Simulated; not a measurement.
# Timings for Li14: PBE, CCSD(T) and more

Li14 has 14 atoms, and is taken here with a charge of +1 and with spin multiplicity 2. A run at the CCSD(T)/def2-SVP level (126 basis functions) took 94 s, on 4 threads of an Intel Xeon 6975P-C (Granite Rapids), building on an earlier run. Every run below took under five minutes.

Neighbour distances: Li–Li 2.64 to 3.19 Å. Single points, run with an electronic-structure code. Settings: unrestricted; no search from other starts; started from an earlier run. Hardware for each run: 4 threads of an Intel Xeon 6975P-C (Granite Rapids).

| Method | Basis | Energy (hartree) | Correlation energy (hartree) | Wall time | Notes |
| --- | --- | --- | --- | --- | --- |
| PBE | def2-TZVP (196 functions) | −104.86327 | – | 4.1 s | also forces |
| r²SCAN | def2-TZVP (196 functions) | −105.09654 | – | 20 s |  |
| HSE06 | def2-TZVP (196 functions) | −104.90425 | – | 11 s |  |
| PBE0 | def2-TZVP (196 functions) | −104.91850 | – | 4.4 s |  |
| ωB97X-V | def2-TZVP (196 functions) | −105.07513 | – | 37 s |  |
| B2PLYP | def2-TZVP (196 functions) | −105.03050 | – | 15 s | no frozen orbitals |
| MP2 | def2-TZVP (196 functions) | −104.73719 | −0.57819 | 3.1 s | no frozen orbitals |
| CCSD(T) | def2-SVP (126 functions) | −104.34473 | −0.28022 | 94 s | no frozen orbitals |

No ratio to PBE/def2-TZVP is drawn for the higher levels, since the runs differ in settings. ⟨S²⟩ of the unrestricted determinant reaches 2.50, against 0.75 for a pure spin state. The T1 diagnostic reaches 0.077, so coupled cluster is less dependable here than usual.

The CCSD(T)/def2-SVP run was launched with `dft run in.yaml --threads 4 --pin off --events-out ev --progress --plain --max-ram 4787MiB`.

Each time is the wall time of a single run on a host shared with other jobs, which makes it rough. The times of the program are those of a development build of December 2026. Results belong to these settings; their convergence is not shown here.
